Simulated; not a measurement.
# How long does B3LYP take for BH4O2?

BH4O2 has 7 atoms, and is taken here as neutral and with spin multiplicity 2. A geometry optimisation at the B3LYP/def2-SVP level (62 basis functions) finished in 30 s, on 1 thread of an Arm Neoverse V2. Every run below took under a minute.

Neighbour distances at the start: B–O 1.35 Å, O–H 0.96 Å, H–H 0.72 Å. No bond of normal length joins BH2O2 and H2, which come within 2.40 Å. Geometry optimisation, run with an electronic-structure code. Settings: def2-SVP (62 functions); unrestricted. B3LYP took 30 s on 1 thread of an Arm Neoverse V2. Result: energy −177.57231 hartree, dipole 1.38 D.

Neighbour distances at the start: B–O 1.36 Å, O–H 0.97 Å, H–H 0.72 Å. No bond of normal length joins BH2O2 and H2, which come within 2.39 Å. Geometry optimisation, run with an electronic-structure code. Settings: def2-SVP (62 functions); unrestricted. PBE-D4 took 19 s on 1 thread of an Arm Neoverse V2. Result: energy −177.35994 hartree, dipole 1.19 D.

The B3LYP run was launched with `dft run input.yaml --threads 1 --pin off --max-ram 2048MiB --backend cpu --events-out ev --progress --plain --runs-dir out`.

Each time is the wall time of a single run on a host shared with other jobs, which makes it rough. The times of the program are those of a development build of December 2026. Unless noted, its times include a search for a lower state from other starts. The results hold for the settings shown, and need not be converged.
